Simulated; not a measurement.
# How long does LC-ωPBE take for CH3IZn?

CH3IZn has 6 atoms, and is taken here with a charge of −1 and with spin multiplicity 2. A run at the LC-ωPBE/def2-TZVP level (147 basis functions) finished in 15 s, on 4 threads of an Intel Xeon Platinum 8581C (Emerald Rapids). Every run below took under a minute.

Neighbour distances: Zn–I 2.44 Å, Zn–C 1.93 Å, C–H 1.09 Å. Single points, run with an electronic-structure code. Settings: unrestricted; core potential. Each one ran with 4 threads of an Intel Xeon Platinum 8581C (Emerald Rapids).
- r²SCAN (def2-SVPD, 113 functions): 9.0 s; energy −2116.84390 hartree
- LC-ωPBE (def2-TZVP, 147 functions; density fitting; also forces): 15 s; energy −2116.83739 hartree

No cost ratio is given, since the runs differ in settings.

The LC-ωPBE/def2-TZVP run was launched with `dft run in.yaml --threads 4 --pin off --events-out ev --progress --plain --max-ram 3916MiB`.

Each time is the wall time of a single run on a host shared with other jobs, which makes it rough. The times of the program are those of a development build of December 2026. Unless noted, its times include a search for a lower state from other starts. Results belong to these settings; their convergence is not shown here.
